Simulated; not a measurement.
The cost of calculations on C6H8

C6H8 has 14 atoms, and is taken here with a charge of −1 and with spin multiplicity 2. A run at the B3LYP/def2-SVPD level (184 basis functions) needed 8.0 s, on 4 threads of an Intel Xeon Platinum 8488C (Sapphire Rapids). Every run below took under a minute.

Neighbour distances: C–C 1.33 to 1.54 Å, C–H 1.08 to 1.10 Å. Single points with forces, run with an electronic-structure code. Settings: unrestricted. Hardware for each run: 4 threads of an Intel Xeon Platinum 8488C (Sapphire Rapids).

Method        Basis                      Energy (hartree)  Wall time
B3LYP         def2-SVPD (184 functions)  −233.21729        8.0 s
CAM-B3LYP-D4  pcseg-2 (292 functions)    −233.33057        32 s

No ratio is drawn from the two times, since the runs differ in settings.

The B3LYP/def2-SVPD run was launched with:
    dft run in.yaml --threads 4 --pin off --events-out ev --progress --plain --max-ram 10444MiB

Each time is the wall time of a single run on a shared host, where other jobs can slow it. The times of the program are those of a development build of December 2026. Unless noted, its times include a search for a lower state from other starts. The results hold for the settings shown, and need not be converged.
